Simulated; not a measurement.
# Al3P3H6Cl6 at 2 levels of theory: results, times and hardware

Al3P3H6Cl6 has 18 atoms, and is taken here with a charge of −1 and with spin multiplicity 2. A run at the PBE0-D4/def2-SVP level (246 basis functions) finished in 53 s, on 4 threads of an Arm Neoverse V1. Every run below took under a minute.

Neighbour distances: Al–Cl 2.12 to 2.14 Å, Al–P 2.41 to 2.42 Å, P–H 1.43 Å. Single points, run with an electronic-structure code. Settings: def2-SVP (246 functions); unrestricted; no search from other starts. Each run used 4 threads of an Arm Neoverse V1.

| Method | Energy (hartree) | Wall time | Notes |
| --- | --- | --- | --- |
| PBE-D4 | −4513.33417 | 39 s | started from an earlier run |
| PBE0-D4 | −4513.73947 | 53 s |  |

No ratio is drawn from the two times, since the runs differ in settings. The highest filled level lies above zero in at least one run, where the extra charge is then held only by the finite basis.

The PBE0-D4 run was launched with `dft run in.yaml --threads 4 --pin off --events-out ev --progress --plain --max-ram 6963MiB`.

Each time is the wall time of a single run on a host shared with other jobs, which makes it rough. The program was a development build of December 2026, and later builds may differ in speed. The results hold for the settings shown, and need not be converged.
